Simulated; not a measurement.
# The cost of calculations on CH7NSi2

CH7NSi2 (SMILES C=[SiH]N[SiH3]) has 11 atoms, and is taken here as neutral and with spin multiplicity 1. A run at the r²SCAN-D4/def2-SVP level (99 basis functions) took 2.0 s, on 2 threads of an Intel Xeon Platinum 8375C (Ice Lake).

Neighbour distances include: Si–N 1.73 Å, Si–C 1.75 Å, Si–H 1.45 to 1.47 Å, N–H 1.01 Å. Single points, run with an electronic-structure code. Hardware for each run: 2 threads of an Intel Xeon Platinum 8375C (Ice Lake).
- r²SCAN-D4 (def2-SVP, 99 functions; no search from other starts): 2.0 s; energy −675.66958 hartree
- HF (STO-3G, 35 functions): 0.42 s; energy −666.35481 hartree

No cost ratio is given, since the runs differ in settings.

The r²SCAN-D4/def2-SVP run was launched with `dft run input.yaml --threads 2 --pin off --max-ram 4350MiB --events-out events.jsonl --progress --plain --runs-dir runs`.

Times are wall-clock times, each measured once on a shared host, where other jobs can slow it. The times of the program are those of a development build of December 2026. Unless noted, its times include a search for a lower state from other starts. The results hold for the settings shown, and need not be converged.
